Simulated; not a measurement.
Timings for CBInO: HF and r²SCAN

CBInO (SMILES [C+]1=[B-]2[O][In]12) has 4 atoms, and is taken here as neutral and with spin multiplicity 1. A run at the r²SCAN-D4/def2-SVP level (68 basis functions) needed 3.6 s, on 1 thread of an Arm Neoverse N1. Every run below took under ten seconds.

Neighbour distances include: In–O 2.51 Å, In–C 2.27 Å, In–B 2.65 Å, B–O 1.25 Å. Single points, run with an electronic-structure code. Hardware for each run: 1 thread of an Arm Neoverse N1.

Method     Basis                    Energy (hartree)  Wall time  Notes
r²SCAN-D4  def2-SVP (68 functions)  −328.06856        3.6 s      no search from other starts; core potential
HF         STO-3G (42 functions)    −5818.29380       2.6 s

No ratio is drawn from the two times, since the runs differ in settings.

The r²SCAN-D4/def2-SVP run was launched with:
    dft run input.yaml --threads 1 --pin off --max-ram 2610MiB --events-out events.jsonl --progress --plain --runs-dir runs

Each time is the wall time of a single run on a host shared with other jobs, which makes it rough. The times of the program are those of a development build of December 2026. Unless noted, its times include a search for a lower state from other starts. Results belong to these settings; their convergence is not shown here.
